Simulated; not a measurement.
CH6AlClOSi: results and run times by method

CH6AlClOSi has 11 atoms, and is taken here as neutral and with spin multiplicity 1. A run at the CCSD(T)/def2-TZVPP level (272 basis functions) needed 3.2 min, on 4 threads of an Arm Neoverse V2. Every run below took under five minutes.

Neighbour distances include: Al–Cl 2.26 Å, Al–Si 2.45 Å, Al–C 2.02 Å, C–O 1.30 Å. Single points, run with an electronic-structure code. Each one ran with 4 threads of an Arm Neoverse V2.

Method     Basis                       Energy (hartree)  Correlation energy (hartree)  HOMO–LUMO gap (eV)  Dipole (D)  Wall time  Notes
LDA        def2-TZVPP (272 functions)  −1104.49584       –                             2.65                –           1.5 s
BLYP-D4    def2-TZVPP (272 functions)  −1109.11417       –                             2.82                –           2.5 s
B97M-V     def2-TZVPP (272 functions)  −1108.86227       –                             3.40                –           11 s
r²SCAN-D4  def2-TZVPP (272 functions)  −1108.99022       –                             3.27                4.90        6.0 s      also forces
BHLYP-D4   def2-TZVPP (272 functions)  −1109.08090       –                             7.08                –           4.4 s
HSE06-D4   def2-TZVPP (272 functions)  −1108.59419       –                             4.15                –           4.5 s
PBE0-D4    def2-TZVPP (272 functions)  −1108.62088       –                             4.93                –           4.1 s
PBE-QIDH   def2-TZVPP (272 functions)  −1108.33551       –                             –                   –           7.5 s      17 frozen orbitals
MP2        def2-QZVPP (504 functions)  −1107.54159       −0.85963                      –                   –           26 s       17 frozen orbitals
RPA@PBE    def2-TZVPP (272 functions)  −1107.95371       −1.38216                      –                   –           6.5 s      17 frozen orbitals
CCSD(T)    def2-TZVPP (272 functions)  −1107.54066       −0.89274                      –                   –           3.2 min    17 frozen orbitals

At the same numerical settings on the same kind of machine, PBE-QIDH/def2-TZVPP took about 5.0 times as long as LDA/def2-TZVPP, RPA@PBE/def2-TZVPP about 4.3 times and CCSD(T)/def2-TZVPP about 130 times. No ratio to LDA/def2-TZVPP is drawn for r²SCAN-D4/def2-TZVPP or MP2/def2-QZVPP, since the runs differ in settings.

The CCSD(T)/def2-TZVPP run was launched with:
    dft run in.yaml --threads 4 --pin off --events-out ev --progress --plain --max-ram 10444MiB

Times are wall-clock times, each measured once on a shared host, where other jobs can slow it. The program was a development build of December 2026, and later builds may differ in speed. Unless noted, its times include a search for a lower state from other starts. Results belong to these settings; their convergence is not shown here.
